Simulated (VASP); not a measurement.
# Cu2O2: results and run times by method

The system is a slab of composition Cu2O2. A run at the r²SCAN level (4 atoms, 12×12×1 k mesh) took 24 min in VASP, with 1 MPI rank on an AMD EPYC (Zen 5).

Cell: 4 atoms, edges of 3.878, 3.878 and 30.000 Å, angles of 90°. Single points with forces and stress, computed with VASP 6.6.1. Settings: a 12×12×1 k mesh; no spin polarisation.
- PBE-D3(BJ) (plane waves to 520 eV with PAW (Cu, O)): 4.4 min with 1 MPI rank on an AMD EPYC 9R45 (Zen 5); no gap
- r²SCAN (plane waves to 580 eV with PAW (Cu, O)): 24 min with 1 MPI rank on an AMD EPYC (Zen 5); no gap

No ratio is drawn from the two times, since the runs differ in hardware and settings. The time of r²SCAN includes a first step with PBE, which took 6.3 min.

Each step of the r²SCAN run was launched with `mpirun -np 1 vasp_std > vasp.out`.

Times are wall-clock times, each measured once on a shared host, where other jobs can slow it. The results hold for the settings shown, and need not be converged.
